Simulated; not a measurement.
# Timings for C3H9FGe: r²SCAN and PBE0

C3H9FGe (SMILES [CH3][Ge]([CH3])([CH3])[F]) has 14 atoms, and is taken here as neutral and with spin multiplicity 3, which need not be its ground state. A run at the PBE0/def2-SVPD level (193 basis functions) finished in 2.5 min, on 2 threads of an Arm Neoverse V2. Every run below took under five minutes.

Neighbour distances: Ge–F 1.79 Å, Ge–C 1.94 Å, C–H 1.10 Å. Single point, run with an electronic-structure code. Settings: def2-SVPD (193 functions); unrestricted. PBE0 took 2.5 min on 2 threads of an Arm Neoverse V2. Result: energy −2295.45078 hartree.

Another geometry was used too. Neighbour distances: Ge–F 1.79 Å, Ge–C 1.99 Å, C–H 1.08 to 1.09 Å. Single point, computed with an electronic-structure code. Settings: def2-SVP (133 functions); unrestricted; no search from other starts. r²SCAN-D4 took 17 s on 2 threads of an Intel Xeon at 2.5 GHz (Skylake/Cascade Lake). Result: energy −2295.82063 hartree.

The PBE0/def2-SVPD run was launched with `dft run input.yaml --threads 2 --pin off --max-ram 4350MiB --events-out events.jsonl --progress --plain --runs-dir runs`.

Times are wall-clock times, each measured once on a shared host, where other jobs can slow it. The program was a development build of December 2026, and later builds may differ in speed. Unless noted, its times include a search for a lower state from other starts. Results belong to these settings; their convergence is not shown here.
